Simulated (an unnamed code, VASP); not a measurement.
# EuSb: results and run times by method

The system is a crystal of composition EuSb. A run at the r²SCAN level (2 atoms, 10×10×8 k mesh) needed 22 min in VASP, with 1 MPI rank on an Intel Xeon.

Cell: 2 atoms, space group P-6m2, edges of 4.236, 4.236 and 4.391 Å, angles of 90°, 90° and 120°, 34.12 Å³ per atom. Single points with forces, stress and populations, computed with VASP 6.6.1. Settings: spin-polarised.
- PBE (plane waves to 600 eV with PAW (Eu, Sb); 6×6×6 mesh): 2.0 min with 1 MPI rank on an AMD EPYC (Zen 5); no gap, pressure −0.3 GPa, net moment 6.69 μB
- r²SCAN (plane waves to 800 eV with PAW (Eu, Sb); 10×10×8 mesh): 22 min with 1 MPI rank on an Intel Xeon; no gap, pressure −0.1 GPa, net moment 6.70 μB

No cost ratio is given, since the runs differ in hardware and settings. The time of r²SCAN includes a first step with PBE, which took 7.9 min.

Starting cell: 2 atoms, space group P-6m2, edges of 4.242, 4.242 and 4.397 Å, angles of 90°, 90° and 120°, 34.26 Å³ per atom. Relaxation at fixed volume, run with the unnamed code. Further output: populations. Settings: plane waves to 500 eV with PAW; a 10×10×8 k mesh; spin-polarised; r²SCAN. Result: no gap, net moment 6.71 μB.

Each step of the r²SCAN (VASP) run was launched with `mpirun -np 1 vasp_std > vasp.out`.

Times are wall-clock times, each measured once on a host shared with other jobs, which makes it rough. The unnamed code was a development build of December 2026. Results belong to these settings; their convergence is not shown here.
